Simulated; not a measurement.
# The cost of calculations on C2H6FNOSi

C2H6FNOSi (SMILES O=CNC(F)[SiH3]) has 12 atoms, and is taken here as neutral and with spin multiplicity 1. A run at the CCSD(T)/def2-TZVPP level (281 basis functions) needed 5.6 min, on 4 threads of an Arm Neoverse V2.

Neighbour distances include: Si–C 1.91 Å, C–F 1.40 Å, C–O 1.20 Å, C–N 1.37 to 1.42 Å. Single points, run with an electronic-structure code. Each one ran with 4 threads of an Arm Neoverse V2.

| Method | Basis | Energy (hartree) | Correlation energy (hartree) | HOMO–LUMO gap (eV) | Dipole (D) | Wall time | Notes |
| --- | --- | --- | --- | --- | --- | --- | --- |
| PBE-D4 | def2-TZVPP (281 functions) | −598.78690 | – | 5.05 | 3.30 | 2.9 s | also forces |
| r²SCAN-D4 | def2-TZVPP (281 functions) | −599.08877 | – | 5.64 | 3.44 | 5.5 s | also forces |
| PBE0-D4 | def2-TZVPP (281 functions) | −598.81939 | – | 7.78 | – | 3.6 s |  |
| ωB97M-V | def2-TZVPP (281 functions) | −599.14300 | – | 12.12 | 3.53 | 13 s | also forces |
| ωB97X-V | def2-TZVPP (281 functions) | −599.12400 | – | 12.51 | – | 9.0 s |  |
| B2PLYP | def2-TZVPP (281 functions) | −598.93243 | – | – | – | 7.0 s | 10 frozen orbitals |
| MP2 | def2-QZVPP (535 functions) | −598.29283 | −1.22187 | – | – | 28 s | 10 frozen orbitals |
| CCSD(T) | def2-TZVPP (281 functions) | −598.26389 | −1.21574 | – | – | 5.6 min | 10 frozen orbitals |

At the same numerical settings on the same kind of machine, r²SCAN-D4/def2-TZVPP took about 1.9 times as long as PBE-D4/def2-TZVPP, and ωB97M-V/def2-TZVPP about 4.6 times. No ratio to PBE-D4/def2-TZVPP is drawn for the other higher levels, since the runs differ in settings.

The CCSD(T)/def2-TZVPP run was launched with `dft run in.yaml --threads 4 --pin off --events-out ev --progress --plain --max-ram 10444MiB`.

Each time is the wall time of a single run on a shared host, where other jobs can slow it. The program was a development build of December 2026, and later builds may differ in speed. Unless noted, its times include a search for a lower state from other starts. Results belong to these settings; their convergence is not shown here.
